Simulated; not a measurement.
# What r²SCAN and CCSD(T) cost for C3H8BNSi

C3H8BNSi (SMILES BC(C#N)[SiH2]C) has 14 atoms, and is taken here as neutral and with spin multiplicity 1. A run at the CCSD(T)/def2-SVP level (128 basis functions) finished in 31 s, on 2 threads of an AMD EPYC 7R43 (Zen 3).

Neighbour distances include: Si–C 1.87 to 1.96 Å, C–N 1.17 Å, C–C 1.44 Å, B–C 1.55 Å. Single points, run with an electronic-structure code. Hardware for each run: 2 threads of an AMD EPYC 7R43 (Zen 3).

| Method | Basis | Energy (hartree) | Correlation energy (hartree) | Wall time | Notes |
| --- | --- | --- | --- | --- | --- |
| MP2 | def2-TZVPP (309 functions) | −487.31481 | −0.91468 | 17 s | 10 frozen orbitals |
| CCSD(T) | def2-SVP (128 functions) | −486.91369 | −0.83921 | 31 s | 10 frozen orbitals |

No cost ratio is given, since the runs differ in settings.

Another geometry was used too. Neighbour distances include: Si–C 1.89 to 1.95 Å, C–N 1.15 Å, C–C 1.42 Å, B–C 1.55 Å. Single point, computed with an electronic-structure code. Settings: def2-SVP (128 functions); no search from other starts. r²SCAN-D4 took 4.2 s on 2 threads of an AMD EPYC 7R43 (Zen 3). Result: energy −487.80828 hartree, HOMO–LUMO gap 4.99 eV.

The CCSD(T)/def2-SVP run was launched with `dft run input.yaml --threads 2 --pin off --max-ram 5220MiB --events-out events.jsonl --progress --plain --runs-dir runs`.

Each time is the wall time of a single run on a host shared with other jobs, which makes it rough. The times of the program are those of a development build of December 2026. Unless noted, its times include a search for a lower state from other starts. The results hold for the settings shown, and need not be converged.
